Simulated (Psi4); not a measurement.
# The cost of calculations on B2H4Cl

B2H4Cl (SMILES [BH3-]BCl) has 7 atoms, and is taken here with a charge of −1 and with spin multiplicity 3, which need not be its ground state. A run at the B97-1/aug-cc-pV(D+d)Z level (114 basis functions) needed 14 s in Psi4, on 1 thread of an AMD EPYC 7R43 (Zen 3). Every run below took under a minute.

Neighbour distances: B–Cl 1.77 Å, B–B 1.66 Å, B–H 1.20 to 1.24 Å. Single points, run with Psi4 1.11. Settings: unrestricted.
- PBE (6-311+G**, 98 functions): 37 s on 1 thread of an Intel Xeon Platinum 8488C (Sapphire Rapids); energy −511.96942 hartree
- B97-1 (aug-cc-pV(D+d)Z, 114 functions; density fitting): 14 s on 1 thread of an AMD EPYC 7R43 (Zen 3); energy −512.17370 hartree

No ratio is drawn from the two times, since the runs differ in hardware and settings. The highest filled level lies above zero in at least one run, where the extra charge is then held only by the finite basis.

The B97-1/aug-cc-pV(D+d)Z run was launched with `psi4 -i input.inp -o input.out -n 1`.

Each time is the wall time of a single run on a host shared with other jobs, which makes it rough. The results hold for the settings shown, and need not be converged.
